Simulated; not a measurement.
# AlSn28H36: results and run times by method

AlSn28H36 has 65 atoms, and is taken here with a charge of +1 and with spin multiplicity 1. A run at the B3LYP-D4/def2-SVP level (926 basis functions) needed 16 s, on one NVIDIA H100 GPU and 11 threads of an AMD EPYC 7R13 (Zen 3), building on an earlier run. Every run below took under a minute.

Neighbour distances: Sn–Sn 2.81 to 2.86 Å, Al–Sn 2.67 to 2.76 Å, Sn–H 1.73 to 1.75 Å, Al–H 1.61 Å. Single points, computed with an electronic-structure code. Settings: def2-SVP (926 functions); no search from other starts; density fitting; core potential. Each one ran with one NVIDIA H100 GPU and 11 threads of an AMD EPYC 7R13 (Zen 3).

| Method | Energy (hartree) | HOMO–LUMO gap (eV) | Wall time | Notes |
| --- | --- | --- | --- | --- |
| PBE-D4 | −6264.62502 | 0.06 | 11 s | started from an earlier run |
| B3LYP-D4 | −6267.00361 | 0.67 | 16 s | started from an earlier run |
| PBE0-D4 | −6264.96592 | 0.86 | 15 s |  |

No ratio to PBE-D4 is drawn for B3LYP-D4 or PBE0-D4, because of different settings or a start from an earlier run.

The B3LYP-D4 run was launched with `dft run in.yaml --threads 11 --pin off --events-out ev --progress --plain --max-ram 174080MiB --backend cuda --devices 0, --max-vram 75GiB`.

Times are wall-clock times, each measured once on a shared host, where other jobs can slow it. The times of the program are those of a development build of December 2026. The results hold for the settings shown, and need not be converged.
